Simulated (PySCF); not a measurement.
# Timings for C2H12Ge2OSi: CAM-B3LYP and PBE0

C2H12Ge2OSi (SMILES CC[O][GeH2][GeH2][SiH3]) has 18 atoms, and is taken here as neutral and with spin multiplicity 1. An NMR calculation at the PBE0/pcSseg-1 level (217 basis functions) needed 77 s in PySCF, on 1 thread of an Arm Neoverse N1. Every run below took under five minutes.

Neighbour distances include: Ge–Ge 2.42 Å, Ge–Si 2.38 Å, Ge–O 1.80 Å, C–O 1.41 Å. NMR calculations, run with PySCF 2.14.0 (with in-house routines). Settings: pcSseg-1 (217 functions); density fitting. Hardware for each run: 1 thread of an Arm Neoverse N1.

| Method | Mean C shielding (ppm) | Mean H shielding (ppm) | HOMO–LUMO gap (eV) | Wall time | Notes |
| --- | --- | --- | --- | --- | --- |
| CAM-B3LYP | 138.3 | 28.05 | 9.75 | 1.7 min |  |
| PBE0 | 140.8 | 27.93 | 7.41 | 77 s | continuum solvent, dichloromethane; also field gradients |

No ratio is drawn from the two times, since the runs differ in settings.

Each time is the wall time of a single run on a shared host, where other jobs can slow it. Results belong to these settings; their convergence is not shown here.
